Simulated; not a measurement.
# C8H18O2Sn: results and run times by method

C8H18O2Sn has 29 atoms, and is taken here with a charge of +1 and with spin multiplicity 2. A run at the PBE0-D4/def2-TZVP level (468 basis functions) needed 5.5 s, on one NVIDIA H100 GPU and 2 threads of an AMD EPYC 7R13 (Zen 3). Every run below took under ten seconds.

Neighbour distances: Sn–O 1.99 to 2.03 Å, C–O 1.42 to 1.43 Å, C–C 1.53 Å, C–H 1.10 Å. Single points, computed with an electronic-structure code. Settings: def2-TZVP (468 functions); unrestricted; no search from other starts; density fitting; core potential. Each one ran with one NVIDIA H100 GPU and 2 threads of an AMD EPYC 7R13 (Zen 3).

| Method | Energy (hartree) | Wall time | Notes |
| --- | --- | --- | --- |
| PBE-D4 | −679.80496 | 3.4 s | started from an earlier run |
| HF | −676.43796 | 2.2 s | started from an earlier run |
| PBE0-D4 | −679.84338 | 5.5 s |  |

No ratio to PBE-D4 is drawn for PBE0-D4, since the runs differ in settings.

The PBE0-D4 run was launched with `dft run in.yaml --threads 2 --pin off --events-out ev --progress --plain --max-ram 20480MiB --backend cuda --devices 0, --max-vram 18GiB`.

Times are wall-clock times, each measured once on a host shared with other jobs, which makes it rough. Other jobs may have used the GPU too. The program was a development build of December 2026, and later builds may differ in speed. The results hold for the settings shown, and need not be converged.
